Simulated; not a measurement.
# BSi48C47 at 3 levels of theory: results, times and hardware

The system is a supercell of composition BSi48C47. A run at the HSE06 level (96 atoms, 1×1×1 shifted k mesh) needed 85 s, on one NVIDIA H100 GPU and 4 threads of an AMD EPYC 7R13 (Zen 3), building on an earlier run. Every run below took under five minutes.

Cell: 96 atoms, edges of 10.718, 10.718 and 10.129 Å, angles of 90°, 90° and 120°, 10.50 Å³ per atom. Single points with forces, computed with an electronic-structure code. Settings: spin-polarised; total moment held. Hardware for each run: one NVIDIA H100 GPU and 4 threads of an AMD EPYC 7R13 (Zen 3).
- PBE (plane waves to 420 eV with PAW (an earlier set); 2×2×2 shifted mesh; started from an earlier run; also populations, field gradients and analysis of states): 30 s; gap 0.04 eV, largest force 0.203 eV/Å, net moment 1.00 μB
- r²SCAN (plane waves to 500 eV with PAW (an earlier set); 1×1×1 shifted mesh): 14 s; gap 0.43 eV, largest force 0.219 eV/Å, net moment 1.00 μB
- HSE06 (plane waves to 420 eV with PAW (an earlier set); 1×1×1 shifted mesh; started from an earlier run; also populations, field gradients and analysis of states): 85 s; largest force 0.510 eV/Å

No ratio to PBE is drawn for r²SCAN or HSE06, since the runs differ in settings. At one k point in this cell, the results of HSE06 may be off.

Times are wall-clock times, each measured once on a host shared with other jobs, which makes it rough. Other jobs may have used the GPU too. The times of the program are those of a development build of December 2026. With spin, its times can include a search for a lower state. Gaps lie between the cell's highest filled and lowest empty level on the k mesh. Results belong to these settings; their convergence is not shown here.
